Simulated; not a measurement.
# How long does HSE06 take for BeB32P32?

The system is a supercell of composition BeB32P32. A run at the HSE06 level (65 atoms, 1×1×1 shifted k mesh) needed 53 s, on one NVIDIA H100 GPU and 2 threads of an AMD EPYC 7R13 (Zen 3). Every run below took under a minute.

Cell: 65 atoms, edges of 9.040 Å, angles of 90°, 11.37 Å³ per atom. Single points with forces, populations and analysis of states, computed with an electronic-structure code. Settings: a 1×1×1 shifted k mesh; no spin polarisation; symmetry off. Each one ran with one NVIDIA H100 GPU and 2 threads of an AMD EPYC 7R13 (Zen 3).

| Method | Basis | Gap (eV) | Largest force (eV/Å) | Wall time |
| --- | --- | --- | --- | --- |
| r²SCAN | PAW, 500 eV | 0.24 | 0.085 | 24 s |
| HSE06 | PAW, 420 eV | – | 0.077 | 53 s |

No cost ratio is given, since the runs differ in settings. At one k point in this cell, the results of HSE06 may be off. A busy host probably lengthened the runs of r²SCAN and HSE06.

The HSE06 run was launched with `dft run in.yaml --threads 2 --pin off --max-ram 30400MiB --runs-dir r --events-out ev --progress --plain --backend cuda --devices 0, --max-vram 18GiB`.

Each time is the wall time of a single run on a host shared with other jobs, which makes it rough. Other jobs may have used the GPU too. The times of the program are those of a development build of December 2026. Gaps lie between the cell's highest filled and lowest empty level on the k mesh. The results hold for the settings shown, and need not be converged.
